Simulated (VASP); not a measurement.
# What PBE and HSE06 cost for NpBr2

The system is a crystal of composition NpBr2. A run at the HSE06 level (3 atoms, 4×4×4 k mesh) took 39 min in VASP, with 4 MPI ranks on an Intel Xeon Platinum 8559C (Emerald Rapids).

Cell: 3 atoms, space group Fm-3m, edges of 5.253 Å, angles of 60°, 34.16 Å³ per atom. Single points, run with VASP 6.6.1.
- LDA+U (plane waves to 510 eV with PAW (Br, Np); 12×12×12 mesh; U = 4 eV on Np; spin-polarised; also populations): 5.4 min with 1 MPI rank on an Intel Xeon Platinum 8559C (Emerald Rapids); no gap, pressure −5.2 GPa, net moment 4.99 μB
- PBE+U (plane waves to 500 eV with PAW (Br, Np); 8×8×8 mesh; U = 4 eV on Np; no spin polarisation): 63 s with 1 MPI rank on an AMD EPYC 9R14 (Zen 4); no gap, pressure −1.4 GPa
- HSE06 (plane waves to 400 eV with PAW (Br, Np); 4×4×4 mesh; spin-polarised; also populations and fields on a grid): 39 min with 4 MPI ranks on an Intel Xeon Platinum 8559C (Emerald Rapids); no gap, pressure −1.8 GPa, net moment 5.00 μB

No ratio to PBE+U is drawn for HSE06, since the runs differ in hardware and settings. The time of HSE06 includes a first step with PBE, which took 24 s.

Each step of the HSE06 run was launched with `mpirun -np 4 vasp_std > vasp.out`.

Times are wall-clock times, each measured once on a host shared with other jobs, which makes it rough. Some runs may not have reached the lowest state. The results hold for the settings shown, and need not be converged.
